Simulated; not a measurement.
# The cost of calculations on CH5AlFGa

CH5AlFGa (SMILES [CH3][AlH2-][Ga+][F]) has 9 atoms, and is taken here as neutral and with spin multiplicity 1. A run at the r²SCAN-D4/def2-SVP level (103 basis functions) needed 7.2 s, on 1 thread of an AMD EPYC (Zen 3). Every run below took under ten seconds.

Neighbour distances include: Ga–Al 2.76 Å, Ga–F 1.80 Å, Al–C 1.98 Å, Al–H 1.56 Å. Single points, computed with an electronic-structure code. Each one ran with 1 thread of an AMD EPYC (Zen 3).

| Method | Basis | Energy (hartree) | Wall time | Notes |
| --- | --- | --- | --- | --- |
| r²SCAN-D4 | def2-SVP (103 functions) | −2307.73465 | 7.2 s | no search from other starts |
| HF | STO-3G (42 functions) | −2278.19904 | 5.7 s |  |

No cost ratio is given, since the runs differ in settings. A busy host probably lengthened the run of HF/STO-3G.

The r²SCAN-D4/def2-SVP run was launched with `dft run input.yaml --threads 1 --pin off --max-ram 2610MiB --events-out events.jsonl --progress --plain --runs-dir runs`.

Each time is the wall time of a single run on a shared host, where other jobs can slow it. The times of the program are those of a development build of December 2026. Unless noted, its times include a search for a lower state from other starts. Results belong to these settings; their convergence is not shown here.
